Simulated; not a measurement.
# What PBE and CCSD(T) cost for BS2

BS2 (SMILES S=B[S-]) has 3 atoms, and is taken here with a charge of −1 and with spin multiplicity 1. A run at the CCSD(T)/def2-TZVPPD level (139 basis functions) needed 68 s, on 2 threads of an Intel Xeon at 2.5 GHz. Every run below took under five minutes.

Neighbour distances: B–S 1.67 to 1.74 Å. The geometry need not be a minimum. Single points with forces, computed with an electronic-structure code. Settings: def2-TZVPPD (139 functions). Each run used 2 threads of an Intel Xeon at 2.5 GHz.

| Method | Energy (hartree) | Correlation energy (hartree) | HOMO–LUMO gap (eV) | Wall time | Notes |
| --- | --- | --- | --- | --- | --- |
| PBE-D4 | −821.03984 | – | – | 2.5 s |  |
| r²SCAN-D4 | −821.34680 | – | – | 4.2 s |  |
| PBE0-D4 | −821.10306 | – | 5.02 | 3.8 s |  |
| ωB97M-V | −821.36516 | – | – | 9.0 s |  |
| CCSD(T) | −820.40055 | −0.49191 | – | 68 s | 11 frozen orbitals |

At the same numerical settings on the same kind of machine, r²SCAN-D4 took about 1.7 times as long as PBE-D4, ωB97M-V about 3.7 times and CCSD(T) about 28 times.

The CCSD(T) run was launched with `dft run in.yaml --threads 2 --pin off --events-out ev --progress --plain --max-ram 3481MiB`.

Times are wall-clock times, each measured once on a shared host, where other jobs can slow it. The program was a development build of December 2026, and later builds may differ in speed. Unless noted, its times include a search for a lower state from other starts. Results belong to these settings; their convergence is not shown here.
